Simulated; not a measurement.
# Timings for Rb2BrF: PBE, G₀W₀@PBE and more

The system is a crystal of composition Rb2BrF. A run at the G₀W₀@PBE level (4 atoms, 4×4×2 k mesh) needed 2.5 min, on 2 threads of an Intel Xeon Platinum 8488C (Sapphire Rapids). Every run below took under five minutes.

Cell: 4 atoms, space group P4/mmm, edges of 4.589, 4.589 and 6.495 Å, angles of 90°, 34.20 Å³ per atom. Single points, computed with an electronic-structure code. Settings: no spin polarisation. Hardware for each run: 2 threads of an Intel Xeon Platinum 8488C (Sapphire Rapids).

| Method | Basis | k mesh | Gap (eV) | Pressure (GPa) | Wall time | Notes |
| --- | --- | --- | --- | --- | --- | --- |
| PBE | PAW, 420 eV | 6×6×4 | 4.34 | 0.6 | 4.0 s | also forces, stress and bands on a path |
| r²SCAN | PAW, 500 eV | 6×6×4 | 4.97 | 0.0 | 6.2 s | also forces, stress and bands on a path |
| HSE06 | PAW, 420 eV | 4×4×4 | 5.89 | 0.3 | 76 s | also forces, stress, bands on a path and fields on a grid |
| PBE0 | PAW, 420 eV | 4×4×4 | 6.63 | 0.3 | 69 s | also forces, stress and bands on a path |
| G₀W₀@PBE | PAW, 420 eV | 4×4×2 | 7.00 | – | 2.5 min | 408 empty bands; screening to 120 eV; contour deformation |

No ratio to PBE is drawn for the higher levels, since the runs differ in settings. The 7.00 eV of G₀W₀@PBE is a quasiparticle gap; its starting point has 4.34 eV.

Starting cell: 4 atoms, space group P4/mmm, edges of 4.650, 4.650 and 6.576 Å, angles of 90°, 35.54 Å³ per atom. Relaxation of cell and atoms, run with an electronic-structure code. Settings: plane waves to 500 eV with PAW; a 6×6×4 k mesh; no spin polarisation. r²SCAN took 15 s on 2 threads of an Intel Xeon Platinum 8488C (Sapphire Rapids). Result: relaxed volume 34.20 Å³/atom, gap 4.97 eV.

The G₀W₀@PBE run was launched with `dft run input.yaml --threads 2 --pin off --max-ram 2211MiB --backend cpu --events-out ev --progress --plain --runs-dir out`.

Times are wall-clock times, each measured once on a host shared with other jobs, which makes it rough. The times of the program are those of a development build of December 2026. Gaps are read on the k mesh, which can miss the band edges. Results belong to these settings; their convergence is not shown here.
